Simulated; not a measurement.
# What BLYP and CCSD(T) cost for C2H9AlN2

C2H9AlN2 (SMILES C[N](C)[AlH][NH2]) has 14 atoms, and is taken here as neutral and with spin multiplicity 1. A run at the CCSD(T)/def2-TZVPP level (292 basis functions) needed 1.9 min, on 4 threads of an Intel Xeon Platinum 8581C (Emerald Rapids). Every run below took under five minutes.

Neighbour distances include: Al–N 1.77 to 1.78 Å, C–N 1.44 Å, Al–H 1.58 Å, N–H 1.01 Å. Single points, computed with an electronic-structure code. Each one ran with 4 threads of an Intel Xeon Platinum 8581C (Emerald Rapids).

| Method | Basis | Energy (hartree) | Correlation energy (hartree) | HOMO–LUMO gap (eV) | Dipole (D) | Wall time | Notes |
| --- | --- | --- | --- | --- | --- | --- | --- |
| BLYP-D4 | def2-TZVPP (292 functions) | −433.63866 | – | 4.40 | – | 1.6 s |  |
| revPBE-D4 | def2-TZVPP (292 functions) | −433.61382 | – | 4.45 | – | 1.4 s |  |
| B97M-V | def2-TZVPP (292 functions) | −433.63003 | – | 4.89 | – | 4.8 s |  |
| r²SCAN-D4 | def2-TZVPP (292 functions) | −433.56372 | – | 4.99 | 1.12 | 2.9 s | also forces |
| HF | aug-pcseg-2 (441 functions) | −431.92250 | – | – | – | 2.8 s |  |
| HSE06-D4 | def2-TZVPP (292 functions) | −433.34712 | – | 5.65 | – | 2.3 s |  |
| PBE0-D4 | def2-TZVPP (292 functions) | −433.36484 | – | 6.42 | – | 2.1 s |  |
| r²SCAN0-D4 | def2-TZVPP (292 functions) | −433.53906 | – | 6.80 | – | 3.1 s |  |
| B2PLYP | def2-TZVPP (292 functions) | −433.42159 | – | – | – | 3.9 s | 9 frozen orbitals |
| MP2 | def2-QZVPP (568 functions) | −432.87191 | −0.92184 | – | – | 18 s | 9 frozen orbitals |
| RPA@PBE | def2-TZVPP (292 functions) | −433.31880 | −1.43997 | – | – | 5.5 s | 9 frozen orbitals |
| CCSD(T) | def2-TZVPP (292 functions) | −432.87747 | −0.94456 | – | – | 1.9 min | 9 frozen orbitals |

With matching settings and hardware, B2PLYP/def2-TZVPP took about 2.5 times as long as BLYP-D4/def2-TZVPP, RPA@PBE/def2-TZVPP about 3.6 times and CCSD(T)/def2-TZVPP about 75 times. No ratio to BLYP-D4/def2-TZVPP is drawn for r²SCAN-D4/def2-TZVPP or MP2/def2-QZVPP, since the runs differ in settings.

The CCSD(T)/def2-TZVPP run was launched with `dft run in.yaml --threads 4 --pin off --events-out ev --progress --plain --max-ram 10444MiB`.

Times are wall-clock times, each measured once on a shared host, where other jobs can slow it. The program was a development build of December 2026, and later builds may differ in speed. Unless noted, its times include a search for a lower state from other starts. Results belong to these settings; their convergence is not shown here.
